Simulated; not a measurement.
What PBE and RPA@PBE cost for TaPt5

TaPt5 has 6 atoms, and is taken here with a charge of −1 and with spin multiplicity 1. A run at the RPA@PBE/def2-TZVPD level (258 basis functions) finished in 2.1 min, on 4 threads of an Arm Neoverse V1, building on an earlier run. Every run below took under five minutes.

Neighbour distances: Pt–Pt 2.55 to 2.58 Å, Ta–Pt 2.29 to 3.41 Å. Single points, computed with an electronic-structure code. Settings: def2-TZVPD (258 functions); no search from other starts; core potential; started from an earlier run. Hardware for each run: 4 threads of an Arm Neoverse V1.

Method     Energy (hartree)  Correlation energy (hartree)  HOMO–LUMO gap (eV)  Wall time  Notes
PBE-D4     −654.25704        –                             0.09                11 s       also forces
revPBE-D4  −654.48769        –                             0.10                10 s
r²SCAN-D4  −654.22559        –                             0.17                21 s
HSE06-D4   −653.83671        –                             0.76                15 s
PBE0-D4    −653.83257        –                             1.47                19 s
ωB97M-V    −653.23679        –                             4.85                3.3 min
MP2        −651.28836        −2.95269                      –                   1.8 min    no frozen orbitals
RPA@PBE    −651.77144        −3.65248                      –                   2.1 min    no frozen orbitals

No ratio to PBE-D4 is drawn for the higher levels, since the runs differ in settings.

The RPA@PBE run was launched with:
    dft run in.yaml --threads 4 --pin off --events-out ev --progress --plain --max-ram 4787MiB

Each time is the wall time of a single run on a host shared with other jobs, which makes it rough. The times of the program are those of a development build of December 2026. The results hold for the settings shown, and need not be converged.
